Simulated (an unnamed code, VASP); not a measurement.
# PtS2: results and run times by method

The system is a crystal of composition PtS2. A relaxation of cell and atoms at the r²SCAN+rVV10 level (6 atoms, 12×12×2 k mesh) needed 23 min in VASP, with 1 MPI rank on an AMD EPYC (Zen 5).

Starting cell: 6 atoms, space group P6_3mc, edges of 3.546, 3.546 and 10.576 Å, angles of 90°, 90° and 120°, 19.19 Å³ per atom. Relaxation of cell and atoms, run with VASP 6.6.1. Settings: plane waves to 600 eV with PAW (Pt, S); a 12×12×2 k mesh; no spin polarisation. r²SCAN+rVV10 took 23 min with 1 MPI rank on an AMD EPYC (Zen 5). Result: relaxed volume 19.32 Å³/atom, gap 1.08 eV.

The time of r²SCAN+rVV10 includes a first step with PBE, which took 69 s.

Starting cell: 6 atoms, space group P1, edges of 3.567, 3.567 and 10.541 Å, angles of 89.2°, 90.4° and 120.1°, 19.33 Å³ per atom. Relaxation of cell and atoms, run with the unnamed code. Settings: plane waves to 420 eV with PAW; a 6×6×2 k mesh; no spin polarisation; PBEsol. Result: relaxed volume 19.28 Å³/atom, gap 1.11 eV.

Each step of the r²SCAN+rVV10 run was launched with `mpirun -np 1 vasp_std > vasp.out`.

Times are wall-clock times, each measured once on a shared host, where other jobs can slow it. Gaps are read on the k mesh, which can miss the band edges. The results hold for the settings shown, and need not be converged.
